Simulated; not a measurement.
C3H8OSi: results and run times by method

C3H8OSi (SMILES OCC1C[SiH2]1) has 13 atoms, and is taken here as neutral and with spin multiplicity 1. A run at the CCSD(T)/def2-TZVPP level (278 basis functions) took 3.9 min, on 4 threads of an Arm Neoverse V1. Every run below took under five minutes.

Neighbour distances include: Si–C 1.85 Å, C–O 1.42 Å, C–C 1.50 to 1.55 Å, Si–H 1.48 Å. Single points, run with an electronic-structure code. Each one ran with 4 threads of an Arm Neoverse V1.

Method        Basis                       Energy (hartree)  Correlation energy (hartree)  HOMO–LUMO gap (eV)  Dipole (D)  Wall time  Notes
BLYP-D4       def2-TZVPP (278 functions)  −483.81999        –                             5.07                –           2.4 s
revPBE-D4     def2-TZVPP (278 functions)  −483.79611        –                             5.12                –           2.5 s
B97M-V        def2-TZVPP (278 functions)  −483.79364        –                             5.56                –           12 s
r²SCAN-D4     def2-TZVPP (278 functions)  −483.75132        –                             5.65                1.65        6.0 s      also forces
HF            6-31++G** (142 functions)   −481.99662        –                             –                   2.34        0.55 s     density fitting; also forces
CAM-B3LYP-D4  def2-TZVPP (278 functions)  −483.80488        –                             9.35                –           4.2 s
HSE06-D4      def2-TZVPP (278 functions)  −483.52900        –                             6.34                –           3.9 s
PBE0-D4       def2-TZVPP (278 functions)  −483.54703        –                             7.11                –           3.4 s
B2PLYP        def2-TZVPP (278 functions)  −483.60083        –                             –                   –           7.0 s      9 frozen orbitals
MP2           def2-QZVPP (538 functions)  −483.04452        −0.93972                      –                   –           33 s       9 frozen orbitals
RPA@PBE       def2-TZVPP (278 functions)  −483.48801        −1.45729                      –                   –           7.0 s      9 frozen orbitals
CCSD(T)       def2-TZVPP (278 functions)  −483.04825        −0.96155                      –                   –           3.9 min    9 frozen orbitals

At the same numerical settings on the same kind of machine, B2PLYP/def2-TZVPP took about 3.0 times as long as BLYP-D4/def2-TZVPP, RPA@PBE/def2-TZVPP about 3.0 times and CCSD(T)/def2-TZVPP about 100 times. No ratio to BLYP-D4/def2-TZVPP is drawn for r²SCAN-D4/def2-TZVPP or MP2/def2-QZVPP, since the runs differ in settings.

The CCSD(T)/def2-TZVPP run was launched with:
    dft run in.yaml --threads 4 --pin off --events-out ev --progress --plain --max-ram 10444MiB

Each time is the wall time of a single run on a host shared with other jobs, which makes it rough. The times of the program are those of a development build of December 2026. Unless noted, its times include a search for a lower state from other starts. Results belong to these settings; their convergence is not shown here.
